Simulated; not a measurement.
What PBE and PBE0 cost for LaI3

LaI3 has 4 atoms, and is taken here with a charge of −1 and with spin multiplicity 2. A run at the PBE0-D4/def2-TZVPD level (220 basis functions) finished in 16 s, on 4 threads of an Arm Neoverse V1. Every run below took under a minute.

Neighbour distances: La–I 2.97 Å. Single points, run with an electronic-structure code. Settings: def2-TZVPD (220 functions); unrestricted; no search from other starts; core potential. Each one ran with 4 threads of an Arm Neoverse V1.

Method     Energy (hartree)  Wall time  Notes
PBE-D4     −925.00206        8.5 s      started from an earlier run
r²SCAN-D4  −925.39036        22 s       started from an earlier run
PBE0-D4    −925.06596        16 s

No ratio to PBE-D4 is drawn for r²SCAN-D4 or PBE0-D4, because of different settings or a start from an earlier run. The highest filled level lies above zero in at least one run, where the extra charge is then held only by the finite basis.

The PBE0-D4 run was launched with:
    dft run in.yaml --threads 4 --pin off --events-out ev --progress --plain --max-ram 4787MiB

Times are wall-clock times, each measured once on a host shared with other jobs, which makes it rough. The program was a development build of December 2026, and later builds may differ in speed. Results belong to these settings; their convergence is not shown here.
